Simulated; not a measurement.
# The cost of calculations on InSiPO

InSiPO has 4 atoms, and is taken here as neutral and with spin multiplicity 3, which need not be its ground state. A run at the r²SCAN-D4/def2-SVP level (76 basis functions) needed 17 s, on 1 thread of an AMD EPYC (Zen 3).

Neighbour distances: In–P 2.71 Å, In–Si 3.10 Å, Si–P 2.27 Å, Si–O 1.52 Å. Single points, computed with an electronic-structure code. Settings: unrestricted. Each run used 1 thread of an AMD EPYC (Zen 3).
- r²SCAN-D4 (def2-SVP, 76 functions; no search from other starts; core potential): 17 s; energy −895.90923 hartree
- HF (STO-3G, 50 functions): 49 s; energy −6379.12111 hartree

No ratio is drawn from the two times, since the runs differ in settings. ⟨S²⟩ of the unrestricted determinant reaches 2.60, against 2.00 for a pure spin state.

The r²SCAN-D4/def2-SVP run was launched with `dft run input.yaml --threads 1 --pin off --max-ram 2610MiB --events-out events.jsonl --progress --plain --runs-dir runs`.

Times are wall-clock times, each measured once on a host shared with other jobs, which makes it rough. The program was a development build of December 2026, and later builds may differ in speed. Unless noted, its times include a search for a lower state from other starts. The results hold for the settings shown, and need not be converged.
